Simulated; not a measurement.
# C3H15EuSi3 at 5 levels of theory: results, times and hardware

C3H15EuSi3 has 22 atoms, and is taken here as neutral and with spin multiplicity 7, which need not be its ground state. A run at the MP2/def2-SVP level (249 basis functions) needed 41 s, on 4 threads of an Arm Neoverse V2, building on an earlier run. Every run below took under five minutes.

Neighbour distances include: Eu–Si 3.15 to 3.21 Å, Eu–C 2.50 to 2.54 Å, Si–C 1.83 to 1.84 Å, Eu–H 2.55 to 2.62 Å. Single points, run with an electronic-structure code. Settings: unrestricted; no search from other starts; core potential. Hardware for each run: 4 threads of an Arm Neoverse V2.
- PBE-D4 (def2-SVP, 249 functions; started from an earlier run): 11 s; energy −1701.20010 hartree
- r²SCAN-D4 (def2-TZVP, 387 functions; started from an earlier run; also forces): 47 s; energy −1702.08515 hartree, dipole 2.76 D
- PBE0-D4 (def2-SVP, 249 functions; started from an earlier run): 20 s; energy −1701.22689 hartree
- ωB97M-V (def2-mTZVPP, 282 functions; also forces): 3.0 min; energy −1701.83700 hartree, dipole 3.07 D
- MP2 (def2-SVP, 249 functions; 22 frozen orbitals; started from an earlier run): 41 s; energy −1698.65782 hartree, correlation energy −1.59217 hartree

No ratio to PBE-D4/def2-SVP is drawn for the higher levels, because of different settings or a start from an earlier run. ⟨S²⟩ of the unrestricted determinant reaches 12.62, against 12.00 for a pure spin state.

The MP2/def2-SVP run was launched with `dft run in.yaml --threads 4 --pin off --events-out ev --progress --plain --max-ram 6963MiB`.

Times are wall-clock times, each measured once on a host shared with other jobs, which makes it rough. The times of the program are those of a development build of December 2026. Results belong to these settings; their convergence is not shown here.
